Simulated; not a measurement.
# CH8N2Si3 at 2 levels of theory: results, times and hardware

CH8N2Si3 (SMILES N#C[SiH](N)[SiH2][SiH3]) has 14 atoms, and is taken here as neutral and with spin multiplicity 3, which need not be its ground state. A run at the PBE0/def2-SVPD level (196 basis functions) took 24 s, on 2 threads of an Intel Xeon Platinum 8375C (Ice Lake). Every run below took under a minute.

Neighbour distances include: Si–Si 2.34 to 2.35 Å, Si–N 1.72 Å, Si–C 1.88 Å, C–N 1.17 Å. Single point, run with an electronic-structure code. Settings: def2-SVPD (196 functions); unrestricted. PBE0 took 24 s on 2 threads of an Intel Xeon Platinum 8375C (Ice Lake). Result: energy −1019.79929 hartree.

Another geometry was used too. Neighbour distances include: Si–Si 2.31 to 2.32 Å, Si–N 1.72 Å, Si–C 1.87 Å, C–N 1.15 Å. Single point, computed with an electronic-structure code. Settings: def2-SVP (136 functions); unrestricted; no search from other starts. r²SCAN-D4 took 5.4 s on 2 threads of an Intel Xeon Platinum 8375C (Ice Lake). Result: energy −1020.16839 hartree.

The PBE0/def2-SVPD run was launched with `dft run input.yaml --threads 2 --pin off --max-ram 5220MiB --events-out events.jsonl --progress --plain --runs-dir runs`.

Each time is the wall time of a single run on a host shared with other jobs, which makes it rough. The times of the program are those of a development build of December 2026. Unless noted, its times include a search for a lower state from other starts. The results hold for the settings shown, and need not be converged.
